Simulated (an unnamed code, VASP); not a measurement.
Pt2Ge: results and run times by method

The system is a crystal of composition Pt2Ge. A run at the r²SCAN level (3 atoms, 12×12×12 k mesh) took 92 s in the unnamed code, on 1 thread of an Arm Neoverse V1.

Cell: 3 atoms, space group I4/mmm, edges of 4.274 Å, angles of 124.2°, 124.2° and 82.8°, 17.08 Å³ per atom. Single points with forces, stress, bands on a path, DOS, Bader charges and populations, computed with the unnamed code. Settings: a 12×12×12 k mesh; no spin polarisation. Hardware for each run: 1 thread of an Arm Neoverse V1.

Method  Basis        Gap (eV)  Pressure (GPa)  Wall time  Notes
PBE     PAW, 420 eV  none      0.0             48 s       also fields on a grid
r²SCAN  PAW, 500 eV  none      −5.0            92 s

No ratio is drawn from the two times, since the runs differ in settings.

Starting cell: 3 atoms, space group Fm-3m, edges of 4.023 Å, angles of 60°, 15.35 Å³ per atom. Relaxation of cell and atoms, computed with VASP 6.6.1. Settings: plane waves to 550 eV with PAW (Ge_d, Pt); a 6×6×6 k mesh; no spin polarisation; r²SCAN. Result: relaxed volume 16.58 Å³/atom, no gap.

r²SCAN includes a first relaxation with PBE.

The r²SCAN (unnamed code) run was launched with:
    dft run input.yaml --threads 1 --pin off --max-ram 2560MiB --backend cpu --events-out ev --progress --plain --runs-dir out

Each time is the wall time of a single run on a shared host, where other jobs can slow it. The unnamed code was a development build of December 2026, and later builds may differ in speed. The results hold for the settings shown, and need not be converged.
